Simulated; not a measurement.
# CHAlBP at 2 levels of theory: results, times and hardware

CHAlBP (SMILES [B+]=[C]1[AlH][P]1) has 5 atoms, and is taken here with a charge of +1 and with spin multiplicity 2. A run at the r²SCAN-D4/def2-SVP level (69 basis functions) took 3.0 s, on 1 thread of an Intel Xeon 6975P-C (Granite Rapids).

Neighbour distances include: Al–P 2.27 Å, C–P 1.79 Å, Al–C 2.12 Å, B–C 1.36 Å. Single points, computed with an electronic-structure code. Settings: unrestricted. Each run used 1 thread of an Intel Xeon 6975P-C (Granite Rapids).

| Method | Basis | Energy (hartree) | Wall time | Notes |
| --- | --- | --- | --- | --- |
| r²SCAN-D4 | def2-SVP (69 functions) | −646.56784 | 3.0 s | no search from other starts |
| HF | STO-3G (29 functions) | −637.95082 | 0.91 s |  |

No ratio is drawn from the two times, since the runs differ in settings. ⟨S²⟩ of the unrestricted determinant reaches 1.55, against 0.75 for a pure spin state.

The r²SCAN-D4/def2-SVP run was launched with `dft run input.yaml --threads 1 --pin off --max-ram 2610MiB --events-out events.jsonl --progress --plain --runs-dir runs`.

Times are wall-clock times, each measured once on a shared host, where other jobs can slow it. The times of the program are those of a development build of December 2026. Unless noted, its times include a search for a lower state from other starts. The results hold for the settings shown, and need not be converged.
